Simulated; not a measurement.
# How long does full CI take for CHGa?

CHGa has 3 atoms, and is taken here as neutral and with spin multiplicity 3, which need not be its ground state. A run at the full CI/cc-pVDZ level (46 basis functions) needed 47 s, on one NVIDIA H100 GPU and 2 threads of an AMD EPYC 7R13 (Zen 3). Every run below took under a minute.

Neighbour distances: Ga–C 1.90 Å, Ga–H 1.57 Å. Single points, computed with an electronic-structure code.

| Method | Basis | Energy (hartree) | Correlation energy (hartree) | Wall time | Hardware | Notes |
| --- | --- | --- | --- | --- | --- | --- |
| LDA | cc-pVDZ (46 functions) | −1959.90905 | – | 0.94 s | 1 thread, AMD EPYC 7R13 (Zen 3) | unrestricted |
| PBE | cc-pVDZ (46 functions) | −1962.97707 | – | 1.5 s | 1 thread, AMD EPYC 7R13 (Zen 3) | unrestricted |
| r²SCAN | cc-pVDZ (46 functions) | −1963.28323 | – | 2.2 s | 1 thread, AMD EPYC 7R13 (Zen 3) | unrestricted |
| HF | cc-pVDZ (46 functions) | −1961.48165 | – | 1.6 s | 1 thread, AMD EPYC 7R13 (Zen 3) | unrestricted |
| B3LYP | cc-pVDZ (46 functions) | −1963.37076 | – | 1.3 s | 1 thread, AMD EPYC 7R13 (Zen 3) | unrestricted |
| PBE0 | cc-pVDZ (46 functions) | −1963.01491 | – | 1.4 s | 1 thread, AMD EPYC 7R13 (Zen 3) | unrestricted |
| ωB97M-V | cc-pVDZ (46 functions) | −1963.19254 | – | 4.7 s | 1 thread, AMD EPYC 7R13 (Zen 3) | unrestricted |
| B2PLYP | cc-pVDZ (46 functions) | −1962.85633 | – | 1.8 s | 1 thread, AMD EPYC 7R13 (Zen 3) | 15 frozen orbitals; unrestricted |
| RPA@PBE | cc-pVDZ (46 functions) | −1961.74408 | −0.29524 | 2.3 s | 1 thread, AMD EPYC 7R13 (Zen 3) | 15 frozen orbitals; unrestricted |
| CCSD(T) | cc-pVDZ (46 functions) | −1961.66085 | −0.17920 | 9.0 s | 1 thread, AMD EPYC 7R13 (Zen 3) | 15 frozen orbitals; unrestricted |
| CCSD(T) | cc-pVTZ (87 functions) | −1961.77091 | −0.20928 | 38 s | 1 thread, AMD EPYC 7R13 (Zen 3) | 15 frozen orbitals; unrestricted; also forces |
| CCSDT(Q) | cc-pVDZ (46 functions) | −1961.66337 | −0.18171 | 17 s | 1 thread, AMD EPYC 7R13 (Zen 3) | 15 frozen orbitals; unrestricted |
| CCSDTQ | cc-pVDZ (46 functions) | −1961.66327 | −0.18162 | 25 s | 1 × NVIDIA H100 + 2 threads, AMD EPYC 7R13 (Zen 3) | 15 frozen orbitals; unrestricted |
| full CI | cc-pVDZ (46 functions) | −1961.66320 | – | 47 s | 1 × NVIDIA H100 + 2 threads, AMD EPYC 7R13 (Zen 3) | 15 frozen orbitals; restricted open-shell |

No ratio to PBE/cc-pVDZ is drawn for the higher levels, because of different hardware or settings or searches for a lower state. CCSDTQ/cc-pVDZ lies 2.42 millihartree below CCSD(T)/cc-pVDZ.

The full CI/cc-pVDZ run was launched with `dft run in.yaml --threads 2 --pin off --events-out ev --progress --plain --max-ram 49920MiB --backend cuda --devices 0, --max-vram 37GiB`.

Each time is the wall time of a single run on a host shared with other jobs, which makes it rough. Other jobs may have used the GPU too. The program was a development build of December 2026, and later builds may differ in speed. Unless noted, its times include a search for a lower state from other starts. Results belong to these settings; their convergence is not shown here.
